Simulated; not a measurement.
# Timings for C5H3BrO2S: r²SCAN, CCSD(T) and more

C5H3BrO2S (SMILES O=C(O)c1cc(Br)cs1) has 12 atoms, and is taken here as neutral and with spin multiplicity 1. A run at the CCSD(T)/def2-SVP level (163 basis functions) finished in 88 s, on 4 threads of an Arm Neoverse V1. Every run below took under five minutes.

Neighbour distances include: C–Br 1.87 Å, C–S 1.71 to 1.72 Å, C–O 1.21 to 1.34 Å, C–C 1.38 to 1.47 Å. Single points, run with an electronic-structure code. Each one ran with 4 threads of an Arm Neoverse V1.

| Method | Basis | Energy (hartree) | Correlation energy (hartree) | HOMO–LUMO gap (eV) | Dipole (D) | Wall time | Notes |
| --- | --- | --- | --- | --- | --- | --- | --- |
| PBE0 | def2-SVPD (238 functions) | −3313.67036 | – | 5.24 | 1.03 | 9.6 s | also forces |
| MP2 | def2-TZVPP (349 functions) | −3312.59985 | −1.69218 | – | – | 17 s | 21 frozen orbitals |
| CCSD(T) | def2-SVP (163 functions) | −3311.50354 | −1.44921 | – | – | 88 s | 21 frozen orbitals |

No ratio to PBE0/def2-SVPD is drawn for MP2/def2-TZVPP or CCSD(T)/def2-SVP, since the runs differ in settings.

Another geometry was used too. Neighbour distances include: C–Br 1.89 Å, C–S 1.71 to 1.73 Å, C–O 1.20 to 1.34 Å, C–C 1.37 to 1.46 Å. Single point, run with an electronic-structure code. Settings: def2-SVP (163 functions); no search from other starts. r²SCAN-D4 took 3.3 s on 4 threads of an Arm Neoverse V1. Result: energy −3314.24450 hartree.

The CCSD(T)/def2-SVP run was launched with `dft run input.yaml --threads 4 --pin off --max-ram 7830MiB --events-out events.jsonl --progress --plain --runs-dir runs`.

Times are wall-clock times, each measured once on a host shared with other jobs, which makes it rough. The times of the program are those of a development build of December 2026. Unless noted, its times include a search for a lower state from other starts. The results hold for the settings shown, and need not be converged.
